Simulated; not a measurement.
# Timings for C2H4FNSi: PBE, CCSD(T) and more

C2H4FNSi has 9 atoms, and is taken here as neutral and with spin multiplicity 1. A run at the CCSD(T)/def2-SVP level (94 basis functions) needed 12 s, on 1 thread of an Arm Neoverse V1. Every run below took under a minute.

Neighbour distances include: Si–F 1.62 Å, Si–N 1.59 Å, Si–C 1.85 Å, C–C 1.34 Å. Single points, computed with an electronic-structure code. Settings: def2-SVP (94 functions). Hardware for each run: 1 thread of an Arm Neoverse V1.

| Method | Energy (hartree) | Correlation energy (hartree) | Wall time | Notes |
| --- | --- | --- | --- | --- |
| PBE | −522.02900 | – | 2.0 s |  |
| SVWN5 | −519.48220 | – | 1.2 s |  |
| r²SCAN | −522.29392 | – | 4.8 s |  |
| HF | −520.61237 | – | 1.1 s |  |
| B3LYP | −522.45967 | – | 3.3 s |  |
| PBE0-D4 | −522.06852 | – | 2.8 s |  |
| ωB97M-V | −522.33859 | – | 11 s |  |
| B2PLYP | −522.09962 | – | 5.1 s | 9 frozen orbitals |
| MP2 | −521.31742 | −0.70504 | 1.6 s | 9 frozen orbitals |
| RPA@PBE | −521.67206 | −1.10856 | 6.0 s | 9 frozen orbitals |
| CCSD(T) | −521.37587 | −0.76349 | 12 s | 9 frozen orbitals |

At the same numerical settings on the same kind of machine, ωB97M-V took about 5.1 times as long as PBE, B2PLYP about 2.5 times and MP2 about 0.78 times. A ratio under one can come from fewer iterations or a quieter host. No ratio to PBE is drawn for r²SCAN, RPA@PBE or CCSD(T), because of different settings or searches for a lower state. MP2 gives 92 % of the correlation energy of CCSD(T).

The CCSD(T) run was launched with `dft run run.yaml --threads 1 --pin off --max-ram 3480MiB --events-out events.jsonl --progress --plain --runs-dir runs`.

Times are wall-clock times, each measured once on a host shared with other jobs, which makes it rough. The times of the program are those of a development build of December 2026. Unless noted, its times include a search for a lower state from other starts. Results belong to these settings; their convergence is not shown here.
